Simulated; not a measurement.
C2HAlNaO: results and run times by method

C2HAlNaO has 6 atoms, and is taken here as neutral and with spin multiplicity 2. A run at the r²SCAN-D4/def2-SVP level (80 basis functions) needed 5.1 s, on 1 thread of an Arm Neoverse V2. Every run below took under ten seconds.

Neighbour distances include: Na–Al 2.93 Å, Al–C 1.89 Å, Na–O 2.06 Å, Na–C 2.35 Å. Single points, run with an electronic-structure code. Settings: unrestricted. Each run used 1 thread of an Arm Neoverse V2.

Method     Basis                    Energy (hartree)  Wall time  Notes
r²SCAN-D4  def2-SVP (80 functions)  −556.31286        5.1 s      no search from other starts
HF         STO-3G (34 functions)    −547.91512        0.93 s

No cost ratio is given, since the runs differ in settings.

The r²SCAN-D4/def2-SVP run was launched with:
    dft run input.yaml --threads 1 --pin off --max-ram 2610MiB --events-out events.jsonl --progress --plain --runs-dir runs

Each time is the wall time of a single run on a shared host, where other jobs can slow it. The times of the program are those of a development build of December 2026. Unless noted, its times include a search for a lower state from other starts. The results hold for the settings shown, and need not be converged.
